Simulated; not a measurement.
The cost of calculations on C4H4FNS

C4H4FNS (SMILES Cc1cnsc1F) has 11 atoms, and is taken here as neutral and with spin multiplicity 1. A run at the CCSD(T)/def2-SVP level (122 basis functions) took 21 s, on 2 threads of an Intel Xeon at 2.7 GHz. Every run below took under a minute.

Neighbour distances include: N–S 1.66 Å, C–S 1.72 Å, C–F 1.32 Å, C–N 1.31 Å. Single points, run with an electronic-structure code. Each run used 2 threads of an Intel Xeon at 2.7 GHz.

Method   Basis                       Energy (hartree)  Correlation energy (hartree)  Wall time  Notes
MP2      def2-TZVPP (284 functions)  −706.57620        −1.26162                      12 s       11 frozen orbitals
CCSD(T)  def2-SVP (122 functions)    −705.89062        −1.08334                      21 s       11 frozen orbitals

No cost ratio is given, since the runs differ in settings.

Another geometry was used too. Neighbour distances include: N–S 1.63 Å, C–S 1.73 Å, C–F 1.33 Å, C–N 1.31 Å. Single point, run with an electronic-structure code. Settings: def2-SVP (122 functions); no search from other starts. r²SCAN-D4 took 2.6 s on 2 threads of an Intel Xeon at 2.7 GHz. Result: energy −707.04589 hartree.

The CCSD(T)/def2-SVP run was launched with:
    dft run input.yaml --threads 2 --pin off --max-ram 4350MiB --events-out events.jsonl --progress --plain --runs-dir runs

Times are wall-clock times, each measured once on a host shared with other jobs, which makes it rough. The times of the program are those of a development build of December 2026. Unless noted, its times include a search for a lower state from other starts. The results hold for the settings shown, and need not be converged.
